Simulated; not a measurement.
# How long does CCSD(T) take for C3H10FPSi?

C3H10FPSi (SMILES CC(CF)[SiH2]P) has 16 atoms, and is taken here as neutral and with spin multiplicity 1. A run at the CCSD(T)/def2-SVP level (142 basis functions) finished in 26 s, on 4 threads of an Arm Neoverse V1.

Neighbour distances include: Si–P 2.28 Å, Si–C 1.92 Å, C–F 1.40 Å, C–C 1.52 to 1.54 Å. Single points, computed with an electronic-structure code. Each run used 4 threads of an Arm Neoverse V1.

| Method | Basis | Energy (hartree) | Correlation energy (hartree) | Wall time | Notes |
| --- | --- | --- | --- | --- | --- |
| MP2 | def2-TZVPP (348 functions) | −849.70031 | −1.05886 | 10 s | 14 frozen orbitals |
| CCSD(T) | def2-SVP (142 functions) | −849.11252 | −0.94403 | 26 s | 14 frozen orbitals |

No cost ratio is given, since the runs differ in settings.

Another geometry was used too. Neighbour distances include: Si–P 2.24 Å, Si–C 1.92 Å, C–F 1.38 Å, C–C 1.52 to 1.53 Å. Single point, run with an electronic-structure code. Settings: def2-SVP (142 functions); no search from other starts. r²SCAN-D4 took 2.2 s on 4 threads of an Arm Neoverse V1. Result: energy −850.48833 hartree.

The CCSD(T)/def2-SVP run was launched with `dft run input.yaml --threads 4 --pin off --max-ram 7830MiB --events-out events.jsonl --progress --plain --runs-dir runs`.

Times are wall-clock times, each measured once on a shared host, where other jobs can slow it. The program was a development build of December 2026, and later builds may differ in speed. Unless noted, its times include a search for a lower state from other starts. The results hold for the settings shown, and need not be converged.
